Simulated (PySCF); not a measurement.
# C2N2S2Tm: results and run times by method

C2N2S2Tm has 7 atoms, and is taken here as neutral and with spin multiplicity 1. A run at the B3LYP level (123 basis functions) took 7.3 s in PySCF, on 2 threads of an Arm Neoverse V1, building on an earlier run. Every run below took under ten seconds.

Neighbour distances: Tm–N 2.30 Å, C–S 1.59 Å, C–N 1.20 Å. Single points with forces, run with PySCF 2.14.0. Settings: Tm lcecp-0-SVP with ECP59, N def2-SVP, C def2-SVP, S def2-SVP (123 functions); density fitting; 13 f electrons in the core, outside the multiplicity; started from an earlier run. Each run used 2 threads of an Arm Neoverse V1.
- r²SCAN: 9.6 s; energy −1014.15608 hartree, HOMO–LUMO gap 3.02 eV, dipole 2.70 D
- B3LYP: 7.3 s; energy −1014.33426 hartree, HOMO–LUMO gap 3.22 eV, dipole 2.65 D

No cost ratio is given, because of a start from an earlier run.

The B3LYP run was launched with `OMP_NUM_THREADS=2 python run.py`.

Each time is the wall time of a single run on a host shared with other jobs, which makes it rough. The results hold for the settings shown, and need not be converged.
